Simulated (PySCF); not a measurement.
Timings for TlN3H8O: BP86 and TPSS

TlN3H8O has 13 atoms, and is taken here as neutral and with spin multiplicity 1. A run at the TPSS level (122 basis functions) took 17 s in PySCF, on 2 threads of an Arm Neoverse V1, building on an earlier run. Every run below took under a minute.

Neighbour distances: Tl–O 2.52 Å, Tl–N 2.13 to 2.20 Å, O–H 0.96 to 0.99 Å, N–H 1.02 Å. Single points with forces, computed with PySCF 2.14.0. Settings: Tl def2-SVP with ECP60, N def2-SVP, H def2-SVP, O def2-SVP (122 functions); density fitting; started from an earlier run. Hardware for each run: 2 threads of an Arm Neoverse V1.

Method  Energy (hartree)  HOMO–LUMO gap (eV)  Dipole (D)  Wall time
BP86    −416.72803        3.36                2.44        10 s
TPSS    −416.55131        3.53                2.42        17 s

No cost ratio is given, because of a start from an earlier run.

The TPSS run was launched with:
    OMP_NUM_THREADS=2 python run.py

Each time is the wall time of a single run on a host shared with other jobs, which makes it rough. The results hold for the settings shown, and need not be converged.
